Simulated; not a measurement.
# The cost of calculations on CH4O3

CH4O3 (SMILES OC(O)O) has 8 atoms, and is taken here as neutral and with spin multiplicity 1. A run at the CCSD(T)/def2-TZVPP level (180 basis functions) needed 45 s, on 2 threads of an Arm Neoverse V2. Every run below took under five minutes.

Neighbour distances: C–O 1.37 to 1.40 Å, O–H 0.96 to 0.97 Å, C–H 1.10 Å. Single points, computed with an electronic-structure code. Each one ran with 2 threads of an Arm Neoverse V2.

| Method | Basis | Energy (hartree) | Correlation energy (hartree) | HOMO–LUMO gap (eV) | Dipole (D) | Wall time | Notes |
| --- | --- | --- | --- | --- | --- | --- | --- |
| LDA | def2-TZVPP (180 functions) | −264.33683 | – | 7.17 | – | 0.85 s |  |
| revPBE-D4 | def2-TZVPP (180 functions) | −266.23595 | – | 7.07 | – | 1.4 s |  |
| B97M-V | def2-TZVPP (180 functions) | −266.23445 | – | 7.91 | – | 6.5 s |  |
| r²SCAN-D4 | def2-TZVPP (180 functions) | −266.17545 | – | 8.30 | 1.51 | 3.2 s | also forces |
| CAM-B3LYP-D4 | def2-TZVPP (180 functions) | −266.22188 | – | 11.95 | – | 2.1 s |  |
| HSE06-D4 | def2-TZVPP (180 functions) | −266.01424 | – | 8.92 | – | 2.0 s |  |
| PBE0-D4 | def2-TZVPP (180 functions) | −266.02654 | – | 9.70 | – | 1.9 s |  |
| PBE-QIDH | def2-TZVPP (180 functions) | −265.98821 | – | – | – | 3.2 s | 4 frozen orbitals |
| MP2 | def2-QZVPP (348 functions) | −265.88110 | −0.96060 | – | – | 11 s | 4 frozen orbitals |
| RPA@PBE | def2-TZVPP (180 functions) | −266.22491 | −1.36312 | – | – | 3.4 s | 4 frozen orbitals |
| CCSD(T) | def2-TZVPP (180 functions) | −265.84405 | −0.93592 | – | – | 45 s | 4 frozen orbitals |

On like hardware and at like settings, PBE-QIDH/def2-TZVPP took about 2.3 times as long as revPBE-D4/def2-TZVPP, RPA@PBE/def2-TZVPP about 2.4 times and CCSD(T)/def2-TZVPP about 32 times. No ratio to revPBE-D4/def2-TZVPP is drawn for r²SCAN-D4/def2-TZVPP or MP2/def2-QZVPP, since the runs differ in settings.

Neighbour distances at the start: C–O 1.36 to 1.40 Å, O–H 0.96 to 0.97 Å, C–H 1.11 Å. Geometry optimisations, computed with an electronic-structure code.

| Method | Basis | Energy (hartree) | Dipole (D) | Wall time | Hardware | Notes |
| --- | --- | --- | --- | --- | --- | --- |
| r²SCAN-D4 | 6-31G (44 functions) | −265.94152 | 1.85 | 24 s | 1 thread, Intel Xeon Platinum 8375C (Ice Lake) | no search from other starts |
| B3LYP | def2-SVP (76 functions) | −265.97953 | 1.57 | 60 s | 1 thread, Arm Neoverse V1 |  |

No ratio is drawn from the two times, since the runs differ in hardware and settings.

The CCSD(T)/def2-TZVPP run was launched with `dft run in.yaml --threads 2 --pin off --events-out ev --progress --plain --max-ram 4352MiB`.

Times are wall-clock times, each measured once on a shared host, where other jobs can slow it. The program was a development build of December 2026, and later builds may differ in speed. Unless noted, its times include a search for a lower state from other starts. Results belong to these settings; their convergence is not shown here.
